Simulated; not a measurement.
# Si2Cl at 3 levels of theory: results, times and hardware

Si2Cl has 3 atoms, and is taken here with a charge of −1 and with spin multiplicity 3, which need not be its ground state. A run at the PBE0-D4/def2-TZVPD level (132 basis functions) finished in 15 s, on 4 threads of an Arm Neoverse V1. Every run below took under a minute.

Neighbour distances: Si–Cl 2.04 Å, Si–Si 2.14 Å. Single points, run with an electronic-structure code. Settings: def2-TZVPD (132 functions); unrestricted; no search from other starts. Each one ran with 4 threads of an Arm Neoverse V1.

| Method | Energy (hartree) | Wall time | Notes |
| --- | --- | --- | --- |
| PBE-D4 | −1038.70133 | 7.0 s | started from an earlier run |
| r²SCAN-D4 | −1039.08614 | 35 s | started from an earlier run |
| PBE0-D4 | −1038.77779 | 15 s |  |

No ratio to PBE-D4 is drawn for r²SCAN-D4 or PBE0-D4, because of different settings or a start from an earlier run. The highest filled level lies above zero in at least one run, where the extra charge is then held only by the finite basis.

The PBE0-D4 run was launched with `dft run in.yaml --threads 4 --pin off --events-out ev --progress --plain --max-ram 3916MiB`.

Times are wall-clock times, each measured once on a shared host, where other jobs can slow it. The program was a development build of December 2026, and later builds may differ in speed. Results belong to these settings; their convergence is not shown here.
